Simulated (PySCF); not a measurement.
# The cost of calculations on C10H10ErO

C10H10ErO has 22 atoms, and is taken here with a charge of −1 and with spin multiplicity 1. A run at the B3LYP level (237 basis functions) finished in 27 s in PySCF, on 4 threads of an Arm Neoverse V2, building on an earlier run.

Neighbour distances: Er–O 1.89 Å, Er–C 2.73 to 2.88 Å, C–C 1.42 to 1.43 Å, C–H 1.10 Å. Single points with forces, computed with PySCF 2.14.0. Settings: Er lcecp-1-SVP with ECP57, C def2-SVP, H def2-SVP, O def2-SVP (237 functions); density fitting; 11 f electrons in the core, outside the multiplicity; started from an earlier run. Each run used 4 threads of an Arm Neoverse V2.
- BLYP: 25 s; energy −500.10060 hartree, HOMO–LUMO gap 2.37 eV
- BP86: 22 s; energy −500.39879 hartree, HOMO–LUMO gap 2.48 eV
- B3LYP: 27 s; energy −500.35203 hartree, HOMO–LUMO gap 3.95 eV
- ωB97X: 39 s; energy −500.22244 hartree, HOMO–LUMO gap 8.27 eV

No ratio to BLYP is drawn for B3LYP or ωB97X, because of a start from an earlier run. The highest filled level lies above zero in at least one run, where the extra charge is then held only by the finite basis.

The B3LYP run was launched with `OMP_NUM_THREADS=4 python run.py`.

Each time is the wall time of a single run on a host shared with other jobs, which makes it rough. The results hold for the settings shown, and need not be converged.
